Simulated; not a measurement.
What PBE and CCSD(T) cost for SiH4O4

SiH4O4 has 9 atoms, and is taken here with a charge of −1 and with spin multiplicity 2. A run at the CCSD(T)/def2-SVP level (94 basis functions) needed 38 s, on 1 thread of an Intel Xeon 6975P-C (Granite Rapids).

Neighbour distances: Si–O 1.66 to 1.69 Å, O–H 0.97 to 1.03 Å. Single points, run with an electronic-structure code. Settings: def2-SVP (94 functions); unrestricted. Each one ran with 1 thread of an Intel Xeon 6975P-C (Granite Rapids).

Method   Energy (hartree)  Correlation energy (hartree)  Wall time  Notes
BLYP     −592.52683        –                             2.4 s
PBE      −592.12314        –                             2.3 s
r²SCAN   −592.41640        –                             5.4 s
HF       −590.46403        –                             1.7 s
B3LYP    −592.60174        –                             3.6 s
PBE0-D4  −592.15034        –                             4.5 s
ωB97M-V  −592.47173        –                             12 s
B2PLYP   −592.19373        –                             4.5 s      9 frozen orbitals
MP2      −591.32624        −0.86221                      1.6 s      9 frozen orbitals
RPA@PBE  −591.69731        −1.29253                      4.2 s      9 frozen orbitals
CCSD(T)  −591.36610        −0.90207                      38 s       9 frozen orbitals

No ratio to PBE is drawn for the higher levels, because of different settings or searches for a lower state. MP2 gives 96 % of the correlation energy of CCSD(T).

The CCSD(T) run was launched with:
    dft run run.yaml --threads 1 --pin off --max-ram 3480MiB --events-out events.jsonl --progress --plain --runs-dir runs

Times are wall-clock times, each measured once on a shared host, where other jobs can slow it. The program was a development build of December 2026, and later builds may differ in speed. Unless noted, its times include a search for a lower state from other starts. The results hold for the settings shown, and need not be converged.
